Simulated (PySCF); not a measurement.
The cost of calculations on C2H7BN2

C2H7BN2 has 12 atoms, and is taken here as neutral and with spin multiplicity 1. An NMR calculation at the PBE0/pcSseg-1 level (120 basis functions) finished in 15 s in PySCF, on 1 thread of an Arm Neoverse N1. Every run below took under a minute.

Neighbour distances include: C–C 1.22 Å, B–N 1.41 Å, B–C 1.54 Å, N–H 1.04 to 1.23 Å. No bond of normal length joins C2H4BN, NH, H and H, which come within 1.34 Å. TDDFT calculation with polarisability, computed with PySCF 2.14.0 (with in-house routines). Settings: def2-SVPD (156 functions); density fitting. CAM-B3LYP (5 singlets and 2 triplets) took 27 s on 1 thread of an Arm Neoverse N1. Result: lowest singlet excitation 4.74 eV, HOMO–LUMO gap 8.25 eV.

The geometry is the same as above. NMR calculation with field gradients, computed with PySCF 2.14.0 (with in-house routines). Settings: pcSseg-1 (120 functions); density fitting. PBE0 took 15 s on 1 thread of an Arm Neoverse N1. Result: mean C shielding 77.8 ppm, mean H shielding 25.16 ppm, HOMO–LUMO gap 5.61 eV.

Times are wall-clock times, each measured once on a shared host, where other jobs can slow it. Results belong to these settings; their convergence is not shown here.
